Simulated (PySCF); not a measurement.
Timings for C4H3F3O2: revPBE and PBE0

C4H3F3O2 (SMILES O=C1CC(C(F)(F)F)O1) has 12 atoms, and is taken here as neutral and with spin multiplicity 1. An NMR calculation at the PBE0/pcSseg-1 level (168 basis functions) finished in 19 s in PySCF, on 1 thread of an Arm Neoverse V2. Every run below took under a minute.

Neighbour distances: C–F 1.33 to 1.34 Å, C–O 1.18 to 1.43 Å, C–C 1.52 to 1.53 Å, C–H 1.09 Å. NMR calculations, computed with PySCF 2.14.0 (with in-house routines). Settings: density fitting. Hardware for each run: 1 thread of an Arm Neoverse V2.

Method  Basis                     Mean C shielding (ppm)  Mean H shielding (ppm)  HOMO–LUMO gap (eV)  Wall time  Notes
revPBE  def2-SVP (141 functions)  94.0                    28.27                   5.69                17 s
PBE0    pcSseg-1 (168 functions)  83.4                    27.80                   8.46                19 s       also field gradients and fields on a grid

No ratio is drawn from the two times, since the runs differ in settings.

Each time is the wall time of a single run on a shared host, where other jobs can slow it. Results belong to these settings; their convergence is not shown here.
